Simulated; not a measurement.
# What SVWN5 and PBE0 cost for CH6BNO

CH6BNO has 10 atoms, and is taken here with a charge of +1 and with spin multiplicity 2. A run at the PBE0-D3(BJ)-ATM/STO-3G level (26 basis functions) needed 0.70 s, on 2 threads of an Arm Neoverse V2. Every run below took under ten seconds.

Neighbour distances include: C–N 1.48 Å, B–O 1.36 Å, B–C 1.57 Å, O–H 0.96 Å. Single point, computed with an electronic-structure code. Settings: STO-3G (26 functions); unrestricted. PBE0-D3(BJ)-ATM took 0.70 s on 2 threads of an Arm Neoverse V2. Result: energy −193.54780 hartree.

Another geometry was used too. Neighbour distances include: C–N 1.62 Å, B–O 1.27 Å, B–C 1.37 Å, N–H 1.12 to 1.13 Å. No bond of normal length joins CH4BNO, H and H, which come within 1.21 Å. The geometry need not be a minimum. Single point with forces, run with an electronic-structure code. Settings: def2-mTZVP (99 functions); unrestricted. SVWN5 took 2.1 s on 2 threads of an Arm Neoverse V2. Result: energy −194.47824 hartree.

The PBE0-D3(BJ)-ATM/STO-3G run was launched with `dft run in.yaml --threads 2 --pin off --events-out ev --progress --plain --max-ram 4352MiB`.

Each time is the wall time of a single run on a host shared with other jobs, which makes it rough. The times of the program are those of a development build of December 2026. Unless noted, its times include a search for a lower state from other starts. Results belong to these settings; their convergence is not shown here.
